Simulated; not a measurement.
# C4H6OS2 at 3 levels of theory: results, times and hardware

C4H6OS2 (SMILES O=CC1CSCS1) has 13 atoms, and is taken here as neutral and with spin multiplicity 1. A run at the CCSD(T)/def2-SVP level (136 basis functions) finished in 18 s, on 4 threads of an Arm Neoverse V2. Every run below took under a minute.

Neighbour distances: C–S 1.82 to 1.84 Å, C–O 1.21 Å, C–C 1.52 to 1.53 Å, C–H 1.10 to 1.12 Å. Single points, run with an electronic-structure code. Each one ran with 4 threads of an Arm Neoverse V2.

| Method | Basis | Energy (hartree) | Correlation energy (hartree) | Wall time | Notes |
| --- | --- | --- | --- | --- | --- |
| MP2 | def2-TZVPP (323 functions) | −1026.22001 | −1.24127 | 7.2 s | 15 frozen orbitals |
| CCSD(T) | def2-SVP (136 functions) | −1025.51897 | −1.08419 | 18 s | 15 frozen orbitals |

No cost ratio is given, since the runs differ in settings.

Another geometry was used too. Neighbour distances: C–S 1.81 to 1.84 Å, C–O 1.20 Å, C–C 1.50 to 1.52 Å, C–H 1.09 to 1.10 Å. Single point, run with an electronic-structure code. Settings: def2-SVP (136 functions); no search from other starts. r²SCAN-D4 took 1.8 s on 4 threads of an Arm Neoverse V2. Result: energy −1027.02284 hartree.

The CCSD(T)/def2-SVP run was launched with `dft run input.yaml --threads 4 --pin off --max-ram 7830MiB --events-out events.jsonl --progress --plain --runs-dir runs`.

Each time is the wall time of a single run on a shared host, where other jobs can slow it. The program was a development build of December 2026, and later builds may differ in speed. Unless noted, its times include a search for a lower state from other starts. Results belong to these settings; their convergence is not shown here.
